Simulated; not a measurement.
Si2H5SBr: results and run times by method

Si2H5SBr (SMILES [SiH3][SiH](S)Br) has 9 atoms, and is taken here as neutral and with spin multiplicity 1. A run at the CCSD(T)/def2-TZVPP level (244 basis functions) took 2.5 min, on 4 threads of an Arm Neoverse V1. Every run below took under five minutes.

Neighbour distances include: Si–Br 2.24 Å, Si–S 2.13 Å, Si–Si 2.34 Å, S–H 1.34 Å. Single points, run with an electronic-structure code. Each one ran with 4 threads of an Arm Neoverse V1.

Method        Basis                       Energy (hartree)  Correlation energy (hartree)  HOMO–LUMO gap (eV)  Dipole (D)  Wall time  Notes
LDA           def2-TZVPP (244 functions)  −3547.15636       –                             4.97                –           2.1 s
BLYP-D4       def2-TZVPP (244 functions)  −3554.46924       –                             5.04                –           2.3 s
B97M-V        def2-TZVPP (244 functions)  −3553.73469       –                             5.65                –           12 s
r²SCAN-D4     def2-TZVPP (244 functions)  −3554.35219       –                             5.61                1.13        6.0 s      also forces
CAM-B3LYP-D4  def2-TZVPP (244 functions)  −3554.59620       –                             9.51                –           6.5 s
HSE06-D4      def2-TZVPP (244 functions)  −3553.75489       –                             6.36                –           6.0 s
PBE0-D4       def2-TZVPP (244 functions)  −3553.77184       –                             7.13                –           6.0 s
B2PLYP        def2-TZVPP (244 functions)  −3553.68696       –                             –                   –           6.5 s      24 frozen orbitals
MP2           def2-QZVPP (449 functions)  −3551.96935       −1.05478                      –                   –           36 s       24 frozen orbitals
RPA@PBE       def2-TZVPP (244 functions)  −3551.97405       −1.20123                      –                   –           4.6 s      24 frozen orbitals
CCSD(T)       def2-TZVPP (244 functions)  −3551.62395       −0.78780                      –                   –           2.5 min    24 frozen orbitals

At the same numerical settings on the same kind of machine, B2PLYP/def2-TZVPP took about 3.1 times as long as LDA/def2-TZVPP, RPA@PBE/def2-TZVPP about 2.2 times and CCSD(T)/def2-TZVPP about 71 times. No ratio to LDA/def2-TZVPP is drawn for r²SCAN-D4/def2-TZVPP or MP2/def2-QZVPP, since the runs differ in settings.

The CCSD(T)/def2-TZVPP run was launched with:
    dft run in.yaml --threads 4 --pin off --events-out ev --progress --plain --max-ram 10444MiB

Each time is the wall time of a single run on a shared host, where other jobs can slow it. The program was a development build of December 2026, and later builds may differ in speed. Unless noted, its times include a search for a lower state from other starts. Results belong to these settings; their convergence is not shown here.
